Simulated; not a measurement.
# How long does CCSD(T) take for CH4AlCl2N?

CH4AlCl2N has 9 atoms, and is taken here as neutral and with spin multiplicity 1. A run at the CCSD(T)/def2-TZVPP level (244 basis functions) finished in 78 s, on 4 threads of a virtual AMD Turin. Every run below took under five minutes.

Neighbour distances include: Al–Cl 2.13 Å, Al–N 1.99 Å, C–N 1.26 Å, Al–H 1.58 Å. The geometry need not be a minimum. Single points, run with an electronic-structure code. Each run used 4 threads of a virtual AMD Turin.

| Method | Basis | Energy (hartree) | Correlation energy (hartree) | HOMO–LUMO gap (eV) | Wall time | Notes |
| --- | --- | --- | --- | --- | --- | --- |
| LDA | def2-TZVPP (244 functions) | −1253.45997 | – | – | 1.6 s |  |
| PBE-D4 | def2-TZVPP (244 functions) | −1257.68859 | – | – | 2.2 s |  |
| B97M-V | def2-TZVPP (244 functions) | −1258.02135 | – | – | 6.5 s |  |
| r²SCAN-D4 | def2-TZVPP (244 functions) | −1258.18184 | – | – | 3.2 s |  |
| HF | STO-3G (41 functions) | −1241.83197 | – | – | 0.21 s |  |
| B3LYP-D4 | def2-TZVPP (244 functions) | −1258.39048 | – | – | 2.7 s |  |
| PBE0-D4 | def2-TZVPP (244 functions) | −1257.79542 | – | 5.42 | 3.2 s |  |
| ωB97M-V | def2-TZVPP (244 functions) | −1258.22088 | – | – | 6.5 s |  |
| B2PLYP | def2-TZVPP (244 functions) | −1257.86828 | – | – | 4.7 s | 17 frozen orbitals |
| MP2 | def2-QZVPP (444 functions) | −1256.73616 | −0.89495 | – | 19 s | 17 frozen orbitals |
| RPA@PBE | def2-TZVPP (244 functions) | −1257.11281 | −1.36733 | – | 4.7 s | 17 frozen orbitals |
| CCSD(T) | def2-TZVPP (244 functions) | −1256.71945 | −0.91547 | – | 78 s | 17 frozen orbitals |

At the same numerical settings on the same kind of machine, B2PLYP/def2-TZVPP took about 2.2 times as long as PBE-D4/def2-TZVPP, RPA@PBE/def2-TZVPP about 2.2 times and CCSD(T)/def2-TZVPP about 36 times. No ratio to PBE-D4/def2-TZVPP is drawn for MP2/def2-QZVPP, since the runs differ in settings.

The CCSD(T)/def2-TZVPP run was launched with `dft run in.yaml --threads 4 --pin off --events-out ev --progress --plain --max-ram 9574MiB`.

Each time is the wall time of a single run on a host shared with other jobs, which makes it rough. The times of the program are those of a development build of December 2026. Unless noted, its times include a search for a lower state from other starts. The results hold for the settings shown, and need not be converged.
